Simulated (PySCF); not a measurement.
# Timings for C5H3F4P: BP86 and PBE0

C5H3F4P (SMILES Fc1ccc(C(F)(F)F)[pH]1) has 13 atoms, and is taken here as neutral and with spin multiplicity 1. An NMR calculation at the PBE0/pcSseg-1 level (192 basis functions) needed 28 s in PySCF, on 1 thread of an Arm Neoverse V1.

Neighbour distances include: C–P 1.82 Å, C–F 1.33 to 1.35 Å, C–C 1.35 to 1.49 Å, P–H 1.40 Å. NMR calculations with field gradients, computed with PySCF 2.14.0 (with in-house routines). Settings: pcSseg-1 (192 functions); density fitting. Each one ran with 1 thread of an Arm Neoverse V1.
- BP86 (also a triplet excitation): 63 s; mean C shielding 36.7 ppm, mean H shielding 25.29 ppm, HOMO–LUMO gap 3.42 eV
- PBE0: 28 s; mean C shielding 40.9 ppm, mean H shielding 25.21 ppm, HOMO–LUMO gap 5.36 eV

No ratio is drawn from the two times, since the runs differ in settings.

Each time is the wall time of a single run on a shared host, where other jobs can slow it. Results belong to these settings; their convergence is not shown here.
